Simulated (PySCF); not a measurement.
# What PBE and ωB97X-D cost for C10H9BrO

C10H9BrO (SMILES CC(=O)c1cc2c(cc1Br)CC2) has 21 atoms, and is taken here as neutral and with spin multiplicity 1. An NMR calculation at the ωB97X-D/6-31G* level (204 basis functions) needed 39 s in PySCF, on 1 thread of an AMD EPYC 9B45 (Zen 5). Every run below took under a minute.

Neighbour distances: C–Br 1.91 Å, C–O 1.21 Å, C–C 1.37 to 1.56 Å, C–H 1.08 to 1.09 Å. NMR calculation, computed with PySCF 2.14.0 (with in-house routines). Settings: 6-31G* (204 functions); density fitting. ωB97X-D took 39 s on 1 thread of an AMD EPYC 9B45 (Zen 5). Result: mean C shielding 88.8 ppm, mean H shielding 28.69 ppm, HOMO–LUMO gap 9.28 eV.

Neighbour distances: C–Br 1.91 Å, C–O 1.21 Å, C–C 1.37 to 1.56 Å, C–H 1.08 to 1.09 Å. NMR calculation, computed with PySCF 2.14.0 (with in-house routines). Settings: 6-31G* (204 functions); density fitting. PBE took 48 s on 1 thread of an AMD EPYC 9B45 (Zen 5). Result: mean C shielding 86.0 ppm, mean H shielding 28.43 ppm, HOMO–LUMO gap 3.31 eV.

Each time is the wall time of a single run on a host shared with other jobs, which makes it rough. Results belong to these settings; their convergence is not shown here.
